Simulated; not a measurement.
Timings for CH4SiSn: HF and r²SCAN

CH4SiSn (SMILES [CH2]1[SiH]=[SnH]1) has 7 atoms, and is taken here as neutral and with spin multiplicity 1. A run at the r²SCAN-D4/def2-SVP level (78 basis functions) took 3.3 s, on 1 thread of an Intel Xeon at 2.5 GHz (Skylake/Cascade Lake). Every run below took under ten seconds.

Neighbour distances include: Sn–Si 2.54 Å, Sn–C 2.39 Å, Si–C 1.86 Å, Sn–H 1.82 Å. Single points, run with an electronic-structure code. Each one ran with 1 thread of an Intel Xeon at 2.5 GHz (Skylake/Cascade Lake).

Method     Basis                    Energy (hartree)  Wall time  Notes
r²SCAN-D4  def2-SVP (78 functions)  −544.11750        3.3 s      no search from other starts; core potential
HF         STO-3G (45 functions)    −6288.48623       1.5 s

No ratio is drawn from the two times, since the runs differ in settings.

The r²SCAN-D4/def2-SVP run was launched with:
    dft run input.yaml --threads 1 --pin off --max-ram 2610MiB --events-out events.jsonl --progress --plain --runs-dir runs

Each time is the wall time of a single run on a host shared with other jobs, which makes it rough. The program was a development build of December 2026, and later builds may differ in speed. Unless noted, its times include a search for a lower state from other starts. Results belong to these settings; their convergence is not shown here.
